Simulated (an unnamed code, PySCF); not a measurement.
# The cost of calculations on C6H3F3

C6H3F3 (SMILES Fc1ccc(F)c(F)c1) has 12 atoms, and is taken here as neutral and with spin multiplicity 1. A run at the RPA@PBE/def2-TZVPP level (321 basis functions) took 14 s in the unnamed code, on 4 threads of an Arm Neoverse V1.

Neighbour distances: C–F 1.33 to 1.34 Å, C–C 1.38 to 1.39 Å, C–H 1.08 Å. Single points, computed with the unnamed code. Each one ran with 4 threads of an Arm Neoverse V1.

| Method | Basis | Energy (hartree) | Correlation energy (hartree) | HOMO–LUMO gap (eV) | Dipole (D) | Wall time | Notes |
| --- | --- | --- | --- | --- | --- | --- | --- |
| LDA | def2-TZVPP (321 functions) | −526.19071 | – | 4.37 | – | 3.0 s |  |
| BLYP-D4 | def2-TZVPP (321 functions) | −530.09301 | – | 4.40 | – | 4.4 s |  |
| B97M-V | def2-TZVPP (321 functions) | −530.08242 | – | 4.86 | – | 20 s |  |
| r²SCAN-D4 | def2-TZVPP (321 functions) | −529.92571 | – | 4.77 | 1.26 | 10 s | also forces |
| HSE06-D4 | def2-TZVPP (321 functions) | −529.60214 | – | 5.64 | – | 7.5 s |  |
| LC-ωPBE | def2-TZVPP (321 functions) | −529.83482 | – | 11.00 | – | 6.0 s |  |
| PBE0-D4 | def2-TZVPP (321 functions) | −529.62698 | – | 6.41 | – | 7.0 s |  |
| B2PLYP | def2-TZVPP (321 functions) | −529.81491 | – | – | – | 16 s | 9 frozen orbitals |
| MP2 | def2-TZVPP (321 functions) | −529.12455 | −1.66000 | – | – | 12 s | 9 frozen orbitals |
| RPA@PBE | def2-TZVPP (321 functions) | −529.89650 | −2.52614 | – | – | 14 s | 9 frozen orbitals |
| CCSD(T) | def2-SVP (141 functions) | −528.21787 | −1.38380 | – | – | 45 s | 9 frozen orbitals |

With matching settings and hardware, B2PLYP/def2-TZVPP took about 5.4 times as long as LDA/def2-TZVPP, MP2/def2-TZVPP about 4.0 times and RPA@PBE/def2-TZVPP about 4.7 times. No ratio to LDA/def2-TZVPP is drawn for r²SCAN-D4/def2-TZVPP or CCSD(T)/def2-SVP, since the runs differ in settings.

Neighbour distances: C–F 1.33 to 1.34 Å, C–C 1.38 to 1.39 Å, C–H 1.08 Å. NMR calculations, run with PySCF 2.14.0 (with in-house routines). Settings: pcSseg-2 (366 functions); density fitting. Each run used 1 thread of an Arm Neoverse V1.

| Method | Mean C shielding (ppm) | Mean H shielding (ppm) | HOMO–LUMO gap (eV) |
| --- | --- | --- | --- |
| KT3 | 51.6 | 24.76 | 4.50 |
| ωB97X-D | 42.4 | 24.46 | 9.91 |

At the same numerical settings on the same kind of machine, ωB97X-D took about as long as KT3.

The RPA@PBE/def2-TZVPP run was launched with `dft run in.yaml --threads 4 --pin off --events-out ev --progress --plain --max-ram 11315MiB`.

Each time is the wall time of a single run on a shared host, where other jobs can slow it. The times of the unnamed code are those of a development build of December 2026. Unless noted, its times include a search for a lower state from other starts. The results hold for the settings shown, and need not be converged.
